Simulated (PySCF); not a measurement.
# What KT3 and PBE0 cost for C3H4O4

C3H4O4 (SMILES O=COCC(=O)O) has 11 atoms, and is taken here as neutral and with spin multiplicity 1. An NMR calculation at the PBE0/pcSseg-1 level (139 basis functions) took 19 s in PySCF, on 1 thread of an Arm Neoverse N1. Every run below took under a minute.

Neighbour distances: C–O 1.19 to 1.42 Å, C–C 1.52 Å, O–H 0.97 Å, C–H 1.09 to 1.10 Å. NMR calculations with field gradients, run with PySCF 2.14.0 (with in-house routines). Settings: pcSseg-1 (139 functions); density fitting. Each one ran with 1 thread of an Arm Neoverse N1.
- KT3: 29 s; mean C shielding 60.4 ppm, mean H shielding 25.78 ppm, HOMO–LUMO gap 5.75 eV
- PBE0: 19 s; mean C shielding 53.1 ppm, mean H shielding 25.64 ppm, HOMO–LUMO gap 8.38 eV

No ratio is drawn from the two times, since the runs differ in settings.

Times are wall-clock times, each measured once on a shared host, where other jobs can slow it. Results belong to these settings; their convergence is not shown here.
